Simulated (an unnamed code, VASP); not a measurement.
# The cost of calculations on CrTe3

The system is a crystal of composition CrTe3. A run at the r²SCAN level (8 atoms, 7×7×7 k mesh) finished in 2.0 min in the unnamed code, on 1 thread of an Intel Xeon 6975P-C (Granite Rapids), building on an earlier run.

Cell: 8 atoms, space group R-3c, edges of 6.440, 6.440 and 7.120 Å, angles of 116.9°, 116.9° and 60°, 27.27 Å³ per atom. Single point with forces, stress and fields on a grid, run with VASP 6.6.1. Settings: plane waves to 500 eV with PAW (Cr_pv, Te); a 7×7×7 k mesh; no spin polarisation; PBE. Result: no gap, pressure −1.8 GPa, largest force 0.301 eV/Å.

Another cell: 8 atoms, space group R-3c, edges of 6.340, 6.340 and 7.039 Å, angles of 116.8°, 90° and 120°, 26.16 Å³ per atom. Single point with forces, stress, DOS, Bader charges, populations and fields on a grid, run with the unnamed code. Settings: plane waves to 500 eV with PAW; a 7×7×7 k mesh; no spin polarisation; started from an earlier run. r²SCAN took 2.0 min on 1 thread of an Intel Xeon 6975P-C (Granite Rapids). Result: no gap, pressure 0.0 GPa, largest force 0.406 eV/Å.

The r²SCAN run was launched with `dft run input.yaml --threads 1 --pin off --max-ram 2560MiB --backend cpu --events-out ev --progress --plain --runs-dir out`.

Times are wall-clock times, each measured once on a shared host, where other jobs can slow it. The unnamed code was a development build of December 2026, and later builds may differ in speed. Results belong to these settings; their convergence is not shown here.
